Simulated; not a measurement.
# What PBE and CCSD(T) cost for CH6ClNSSi

CH6ClNSSi (SMILES CN[SiH](S)Cl) has 11 atoms, and is taken here as neutral and with spin multiplicity 1. A run at the CCSD(T)/def2-TZVPP level (272 basis functions) took 3.5 min, on 4 threads of an Arm Neoverse V1. Every run below took under five minutes.

Neighbour distances include: Si–Cl 2.07 Å, Si–S 2.13 Å, Si–N 1.69 Å, C–N 1.45 Å. Single points, run with an electronic-structure code. Hardware for each run: 4 threads of an Arm Neoverse V1.

| Method | Basis | Energy (hartree) | Correlation energy (hartree) | HOMO–LUMO gap (eV) | Dipole (D) | Wall time | Notes |
| --- | --- | --- | --- | --- | --- | --- | --- |
| PBE-D4 | def2-TZVPP (272 functions) | −1243.91485 | – | 5.26 | 1.66 | 3.1 s | also forces |
| r²SCAN-D4 | def2-TZVPP (272 functions) | −1244.40503 | – | 5.83 | 1.66 | 6.0 s | also forces |
| B3LYP-D4 | def2-TZVPP (272 functions) | −1244.61422 | – | 7.11 | 1.65 | 6.5 s | also forces |
| PBE0-D4 | def2-TZVPP (272 functions) | −1244.02535 | – | 7.57 | – | 4.2 s |  |
| ωB97X-V | def2-TZVPP (272 functions) | −1244.33965 | – | 12.13 | – | 10 s |  |
| B2PLYP | def2-TZVPP (272 functions) | −1244.08073 | – | – | – | 7.0 s | 17 frozen orbitals |
| MP2 | def2-QZVPP (504 functions) | −1242.95001 | −0.94723 | – | – | 26 s | 17 frozen orbitals |
| CCSD(T) | def2-TZVPP (272 functions) | −1242.93924 | −0.97439 | – | – | 3.5 min | 17 frozen orbitals |

On like hardware and at like settings, r²SCAN-D4/def2-TZVPP took about 1.9 times as long as PBE-D4/def2-TZVPP, and B3LYP-D4/def2-TZVPP about 2.1 times. No ratio to PBE-D4/def2-TZVPP is drawn for the other higher levels, since the runs differ in settings.

The CCSD(T)/def2-TZVPP run was launched with `dft run in.yaml --threads 4 --pin off --events-out ev --progress --plain --max-ram 10444MiB`.

Each time is the wall time of a single run on a shared host, where other jobs can slow it. The program was a development build of December 2026, and later builds may differ in speed. Unless noted, its times include a search for a lower state from other starts. Results belong to these settings; their convergence is not shown here.
